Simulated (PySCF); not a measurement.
# Timings for C2H8O2SSi2: LDA and B3LYP

C2H8O2SSi2 (SMILES CC(=O)O[SiH2][SiH2]S) has 15 atoms, and is taken here as neutral and with spin multiplicity 1. An NMR calculation at the B3LYP/pcSseg-1 level (180 basis functions) took 66 s in PySCF, on 1 thread of an Intel Xeon at 2.5 GHz.

Neighbour distances include: Si–S 2.19 Å, Si–Si 2.31 Å, Si–O 1.69 Å, C–O 1.21 to 1.31 Å. NMR calculations, run with PySCF 2.14.0 (with in-house routines). Settings: pcSseg-1 (180 functions); density fitting. Each run used 1 thread of an Intel Xeon at 2.5 GHz.

| Method | Mean C shielding (ppm) | Mean H shielding (ppm) | HOMO–LUMO gap (eV) | Wall time | Notes |
| --- | --- | --- | --- | --- | --- |
| LDA | 79.0 | 27.59 | 4.42 | 34 s | continuum solvent, water |
| B3LYP | 77.3 | 28.47 | 6.17 | 66 s | continuum solvent, acetone |

No ratio is drawn from the two times, since the runs differ in settings.

Each time is the wall time of a single run on a host shared with other jobs, which makes it rough. The results hold for the settings shown, and need not be converged.
